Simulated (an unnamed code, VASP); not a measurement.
# Timings for SrY: PBE and r²SCAN

The system is a crystal of composition SrY. A run at the r²SCAN level (2 atoms, 6×6×6 k mesh) needed 94 s in VASP, with 1 MPI rank on an Intel Xeon Platinum 8488C (Sapphire Rapids).

Starting cell: 2 atoms, space group Pm-3m, edges of 4.347 Å, angles of 90°, 41.06 Å³ per atom. Relaxation of cell and atoms, computed with the unnamed code. Settings: plane waves to 420 eV with PAW; a 14×14×14 k mesh; no spin polarisation; PBE. Result: relaxed volume 40.40 Å³/atom, no gap.

Another cell: 2 atoms, space group Pm-3m, edges of 4.336 Å, angles of 90°, 40.77 Å³ per atom. Single point, run with VASP 6.6.1. Settings: plane waves to 550 eV with PAW (Sr_sv, Y_sv); a 6×6×6 k mesh; no spin polarisation. r²SCAN took 94 s with 1 MPI rank on an Intel Xeon Platinum 8488C (Sapphire Rapids). Result: no gap, pressure 0.1 GPa.

The time of r²SCAN includes a first step with PBE, which took 29 s. A busy host probably lengthened the run of r²SCAN.

Each step of the r²SCAN run was launched with `mpirun -np 1 vasp_std > vasp.out`.

Each time is the wall time of a single run on a host shared with other jobs, which makes it rough. Results belong to these settings; their convergence is not shown here.
